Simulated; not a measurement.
# C8H18O6 at 8 levels of theory: results, times and hardware

C8H18O6 (SMILES CCOCOCOCOCOCOC) has 32 atoms, and is taken here as neutral and with spin multiplicity 1. A run at the RPA@PBE/def2-SVP level (286 basis functions) took 23 s, on 4 threads of an AMD EPYC 7R43 (Zen 3), building on an earlier run. Every run below took under a minute.

Neighbour distances: C–O 1.39 to 1.43 Å, C–C 1.52 Å, C–H 1.11 to 1.12 Å. Single points, run with an electronic-structure code. Settings: no search from other starts. Each run used 4 threads of an AMD EPYC 7R43 (Zen 3).

| Method | Basis | Energy (hartree) | Correlation energy (hartree) | HOMO–LUMO gap (eV) | Dipole (D) | Wall time | Notes |
| --- | --- | --- | --- | --- | --- | --- | --- |
| PBE-D4 | def2-SVP (286 functions) | −765.53437 | – | 6.91 | – | 8.0 s | started from an earlier run |
| r²SCAN-D4 | def2-TZVP (542 functions) | −766.87394 | – | 7.55 | 2.09 | 36 s | started from an earlier run; also forces |
| HF | 6-31G (162 functions) | −762.16826 | – | 17.67 | – | 3.4 s |  |
| B3LYP-D4 | 6-31G (162 functions) | −766.74872 | – | 9.37 | – | 6.5 s |  |
| PBE0-D4 | def2-SVP (286 functions) | −765.57503 | – | 9.45 | – | 15 s | started from an earlier run |
| PBE-QIDH | def2-SVP (286 functions) | −765.23443 | – | – | – | 40 s | 14 frozen orbitals; unrestricted |
| MP2 | def2-SVP (286 functions) | −764.17896 | −2.22056 | – | – | 15 s | 14 frozen orbitals; started from an earlier run |
| RPA@PBE | def2-SVP (286 functions) | −765.33732 | −3.51462 | – | – | 23 s | 14 frozen orbitals; started from an earlier run |

At the same numerical settings on the same kind of machine, B3LYP-D4/6-31G took about 1.9 times as long as HF/6-31G. No ratio to HF/6-31G is drawn for the other higher levels, since the runs differ in settings.

The RPA@PBE/def2-SVP run was launched with `dft run in.yaml --threads 4 --pin off --events-out ev --progress --plain --max-ram 9574MiB`.

Each time is the wall time of a single run on a shared host, where other jobs can slow it. The program was a development build of December 2026, and later builds may differ in speed. Results belong to these settings; their convergence is not shown here.
